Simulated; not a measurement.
# Timings for C3H4FN: PBE, CCSD(T) and more

C3H4FN (SMILES NC1(F)C=C1) has 9 atoms, and is taken here as neutral and with spin multiplicity 1. A run at the CCSD(T)/def2-SVP level (90 basis functions) finished in 32 s, on 1 thread of an Arm Neoverse V2.

Neighbour distances include: C–F 1.41 Å, C–N 1.41 Å, C–C 1.30 to 1.46 Å, N–H 1.01 Å. Single points, computed with an electronic-structure code. Settings: def2-SVP (90 functions). Each run used 1 thread of an Arm Neoverse V2.

| Method | Energy (hartree) | Correlation energy (hartree) | HOMO–LUMO gap (eV) | Wall time | Notes |
| --- | --- | --- | --- | --- | --- |
| BLYP | −270.93859 | – | 4.59 | 5.7 s |  |
| PBE | −270.71540 | – | 4.57 | 5.7 s |  |
| r²SCAN | −270.87674 | – | 5.18 | 11 s |  |
| HF | −269.51505 | – | 15.03 | 2.7 s |  |
| PBE0 | −270.72943 | – | 7.33 | 7.2 s |  |
| r²SCAN0 | −270.84438 | – | 7.70 | 12 s |  |
| ωB97M-V | −270.92597 | – | 12.05 | 66 s |  |
| B2PLYP | −270.76058 | – | – | 11 s | 5 frozen orbitals |
| MP2 | −270.25737 | −0.74233 | – | 3.3 s | 5 frozen orbitals |
| RPA@PBE | −270.61767 | −1.13980 | – | 11 s | 5 frozen orbitals |
| CCSD(T) | −270.31307 | −0.79803 | – | 32 s | 5 frozen orbitals |

With matching settings and hardware, B2PLYP took about 1.8 times as long as PBE, MP2 about 0.58 times and RPA@PBE about 1.8 times. A ratio under one can come from fewer iterations or a quieter host. No ratio to PBE is drawn for CCSD(T), since the runs differ in settings. MP2 gives 93 % of the correlation energy of CCSD(T).

The CCSD(T) run was launched with `dft run molecule.yaml --threads 1 --pin off --max-ram 2610MiB --events-out events.jsonl --progress --plain --runs-dir runs`.

Times are wall-clock times, each measured once on a host shared with other jobs, which makes it rough. The times of the program are those of a development build of December 2026. Unless noted, its times include a search for a lower state from other starts. The results hold for the settings shown, and need not be converged.
